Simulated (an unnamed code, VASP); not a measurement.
# What PBE and HSE06 cost for Al2N2

The system is a slab of composition Al2N2. A run at the HSE06 level (4 atoms, 6×6×1 k mesh) needed 5.2 min in VASP, on one NVIDIA H100 GPU and 1 MPI rank on an AMD EPYC 7R13 (Zen 3).

Cell: 4 atoms, edges of 3.119, 3.119 and 30.700 Å, angles of 90°, 90° and 120°. Single point with forces, stress and fields on a grid, run with VASP 6.6.1. Settings: plane waves to 520 eV with PAW (Al, N); a 6×6×1 k mesh; no spin polarisation. HSE06 took 5.2 min on one NVIDIA H100 GPU and 1 MPI rank on an AMD EPYC 7R13 (Zen 3). Result: gap 3.40 eV, largest force 0.103 eV/Å.

The time of HSE06 includes a first step with PBE, which took 26 s.

Another structure of this composition: 4 atoms, edges of 3.130, 5.018 and 16.904 Å, angles of 90°. Single point with forces and stress, run with the unnamed code. Settings: all-electron LAPW; a 10×6×1 k mesh; no spin polarisation; PBE. Result: gap 3.09 eV, largest force 0.005 eV/Å.

Each step of the HSE06 run was launched with `mpirun -np 1 vasp_std > vasp.out`.

Each time is the wall time of a single run on a shared host, where other jobs can slow it. Other jobs may have used the GPU too. The unnamed code was a development build of December 2026. Gaps lie between the cell's highest filled and lowest empty level on the k mesh. The results hold for the settings shown, and need not be converged.
